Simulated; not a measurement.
# How long does CCSDT(Q) take for YN2?

YN2 has 3 atoms, and is taken here as neutral and with spin multiplicity 2. A run at the CCSDT(Q)/def2-SVP level (59 basis functions) needed 30 s, on one NVIDIA H100 GPU and 2 threads of an AMD EPYC 7R13 (Zen 3). Every run below took under five minutes.

Neighbour distances: Y–N 1.96 Å. Single points, computed with an electronic-structure code. Settings: def2-SVP (59 functions); unrestricted; core potential.

| Method | Energy (hartree) | Correlation energy (hartree) | Dipole (D) | Wall time | Hardware | Notes |
| --- | --- | --- | --- | --- | --- | --- |
| PBE | −147.39209 | – | – | 70 s | 1 thread, AMD EPYC 7R13 (Zen 3) |  |
| r²SCAN | −147.46239 | – | 7.16 | 2.5 min | 1 thread, AMD EPYC 7R13 (Zen 3) | also forces |
| HF | −146.51154 | – | – | 7.5 s | 1 thread, AMD EPYC 7R13 (Zen 3) |  |
| B3LYP | −147.51146 | – | – | 44 s | 1 thread, AMD EPYC 7R13 (Zen 3) |  |
| PBE0 | −147.35903 | – | 7.21 | 40 s | 1 thread, AMD EPYC 7R13 (Zen 3) | also forces |
| ωB97M-V | −147.37813 | – | 7.45 | 2.5 min | 1 thread, AMD EPYC 7R13 (Zen 3) | also forces |
| B2PLYP | −147.25034 | – | – | 51 s | 1 thread, AMD EPYC 7R13 (Zen 3) | 6 frozen orbitals |
| RPA@PBE | −146.98956 | −0.58880 | – | 90 s | 1 thread, AMD EPYC 7R13 (Zen 3) | 6 frozen orbitals |
| CCSDT(Q) | −146.84718 | −0.35096 | – | 30 s | 1 × NVIDIA H100 + 2 threads, AMD EPYC 7R13 (Zen 3) | 6 frozen orbitals |

No ratio to PBE is drawn for the higher levels, because of different hardware or settings or searches for a lower state. Some correlated runs don't start from the lowest Hartree–Fock determinant. ⟨S²⟩ of the unrestricted determinant reaches 2.75, against 0.75 for a pure spin state. The T1 diagnostic reaches 0.095, so coupled cluster is less dependable here than usual. A busy host probably lengthened the run of CCSDT(Q).

The CCSDT(Q) run was launched with `dft run in.yaml --threads 2 --pin off --events-out ev --progress --plain --max-ram 24576MiB --backend cuda --devices 0, --max-vram 18GiB`.

Times are wall-clock times, each measured once on a shared host, where other jobs can slow it. Other jobs may have used the GPU too. The times of the program are those of a development build of December 2026. Unless noted, its times include a search for a lower state from other starts. Results belong to these settings; their convergence is not shown here.
